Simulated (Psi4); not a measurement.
# How long does MP3 take for C2H3N2?

C2H3N2 has 7 atoms, and is taken here with a charge of −1 and with spin multiplicity 1. A run at the MP3/aug-cc-pVDZ level (119 basis functions) took 36 s in Psi4, on 1 thread of an Intel Xeon Platinum 8259CL (Cascade Lake). Every run below took under a minute.

Neighbour distances: C–N 1.22 to 1.40 Å, C–H 1.08 to 1.11 Å. Single points, run with Psi4 1.11. Settings: aug-cc-pVDZ (119 functions).
- PBE (also forces): 49 s on 1 thread of an Intel Xeon Platinum 8488C (Sapphire Rapids); energy −187.25026 hartree, HOMO–LUMO gap 0.66 eV
- HF: 6.9 s on 1 thread of an Intel Xeon Platinum 8488C (Sapphire Rapids); energy −186.30597 hartree, HOMO–LUMO gap 5.78 eV
- DSD-PBEP86 (4 frozen orbitals; density fitting for correlation): 53 s on 1 thread of an Intel Xeon Platinum 8259CL (Cascade Lake); energy −187.09185 hartree
- MP2 (4 frozen orbitals): 14 s on 1 thread of an Intel Xeon Platinum 8488C (Sapphire Rapids); energy −186.92869 hartree, correlation energy −0.62272 hartree
- MP3 (4 frozen orbitals): 36 s on 1 thread of an Intel Xeon Platinum 8259CL (Cascade Lake); energy −186.94377 hartree, correlation energy −0.63779 hartree

No ratio to PBE is drawn for DSD-PBEP86, MP2 or MP3, since the runs differ in hardware or settings. The highest filled level lies above zero in at least one run, where the extra charge is then held only by the finite basis.

The MP3 run was launched with `python calc.py`.

Each time is the wall time of a single run on a host shared with other jobs, which makes it rough. Results belong to these settings; their convergence is not shown here.
